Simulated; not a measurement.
How long does CCSD(T) take for CH7AlSi2?

CH7AlSi2 (SMILES C[SiH]=[SiH][AlH2]) has 11 atoms, and is taken here as neutral and with spin multiplicity 1. A run at the CCSD(T)/def2-SVP level (103 basis functions) finished in 3.9 s, on 2 threads of an Intel Xeon 6975P-C (Granite Rapids). Every run below took under ten seconds.

Neighbour distances include: Si–Si 2.16 Å, Al–Si 2.37 Å, Si–C 1.87 Å, Si–H 1.49 Å. Single points, computed with an electronic-structure code. Hardware for each run: 2 threads of an Intel Xeon 6975P-C (Granite Rapids).

Method   Basis                       Energy (hartree)  Correlation energy (hartree)  Wall time  Notes
MP2      def2-TZVPP (255 functions)  −862.20586        −0.49782                      4.2 s      16 frozen orbitals
CCSD(T)  def2-SVP (103 functions)    −861.86063        −0.48271                      3.9 s      16 frozen orbitals

No cost ratio is given, since the runs differ in settings.

The CCSD(T)/def2-SVP run was launched with:
    dft run input.yaml --threads 2 --pin off --max-ram 4350MiB --events-out events.jsonl --progress --plain --runs-dir runs

Each time is the wall time of a single run on a host shared with other jobs, which makes it rough. The program was a development build of December 2026, and later builds may differ in speed. Unless noted, its times include a search for a lower state from other starts. The results hold for the settings shown, and need not be converged.
